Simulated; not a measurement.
The cost of calculations on C3H4N2

C3H4N2 (SMILES c1cn[nH]c1) has 9 atoms, and is taken here as neutral and with spin multiplicity 3, which need not be its ground state. A run at the CCSD(T)/cc-pVDZ level (90 basis functions) needed 98 s, on 1 thread of an Arm Neoverse V2.

Neighbour distances include: N–N 1.33 Å, C–N 1.32 to 1.35 Å, C–C 1.37 to 1.41 Å, N–H 1.00 Å. Single points, run with an electronic-structure code. Settings: cc-pVDZ (90 functions); unrestricted. Each one ran with 1 thread of an Arm Neoverse V2.

Method   Energy (hartree)  Correlation energy (hartree)  Wall time  Notes
PBE      −225.76257        –                             14 s
SVWN5    −224.07920        –                             7.2 s
r²SCAN   −225.91752        –                             52 s
HF       −224.67984        –                             3.6 s
HSE06    −225.77105        –                             25 s
PBE0     −225.78286        –                             23 s
ωB97M-V  −225.94826        –                             3.4 min
B2PLYP   −225.79658        –                             28 s       5 frozen orbitals
MP2      −225.32307        −0.64322                      4.5 s      5 frozen orbitals
RPA@PBE  −225.69376        −1.06766                      28 s       5 frozen orbitals
CCSD(T)  −225.40496        −0.72512                      98 s       5 frozen orbitals

No ratio to PBE is drawn for the higher levels, because of different settings or searches for a lower state. ⟨S²⟩ of the unrestricted determinant reaches 2.22, against 2.00 for a pure spin state. MP2 gives 89 % of the correlation energy of CCSD(T).

The CCSD(T) run was launched with:
    dft run in.yaml --threads 1 --pin off --max-ram 3480MiB --events-out events.jsonl --progress --plain --runs-dir runs

Times are wall-clock times, each measured once on a shared host, where other jobs can slow it. The times of the program are those of a development build of December 2026. Unless noted, its times include a search for a lower state from other starts. Results belong to these settings; their convergence is not shown here.
